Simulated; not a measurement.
# What PBE and r²SCAN cost for NaRhTl2F6

The system is a crystal of composition NaRhTl2F6. A run at the r²SCAN level (10 atoms, 4×4×4 k mesh) finished in 5.1 s, on 1 thread of an Intel Xeon 6975P-C (Granite Rapids).

Cell: 10 atoms, space group Fm-3m, edges of 6.075 Å, angles of 60°, 15.86 Å³ per atom. Single point with forces and stress, run with an electronic-structure code. Settings: plane waves to 420 eV with PAW; a 4×4×4 k mesh; no spin polarisation. PBE took 3.1 s on 1 thread of an Intel Xeon Platinum 8488C (Sapphire Rapids). Result: gap 1.73 eV, pressure 1.3 GPa, largest force 0.037 eV/Å.

Another cell: 10 atoms, space group Fm-3m, edges of 6.011 Å, angles of 60°, 15.36 Å³ per atom. Single point with forces and stress, computed with an electronic-structure code. Settings: plane waves to 500 eV with PAW; a 4×4×4 k mesh; no spin polarisation. r²SCAN took 5.1 s on 1 thread of an Intel Xeon 6975P-C (Granite Rapids). Result: gap 2.41 eV, pressure 0.2 GPa, largest force 0.163 eV/Å.

The r²SCAN run was launched with `dft run input.yaml --threads 1 --pin off --max-ram 2560MiB --backend cpu --events-out ev --progress --plain --runs-dir out`.

Times are wall-clock times, each measured once on a host shared with other jobs, which makes it rough. The program was a development build of December 2026, and later builds may differ in speed. Gaps are read on the k mesh, which can miss the band edges. Results belong to these settings; their convergence is not shown here.
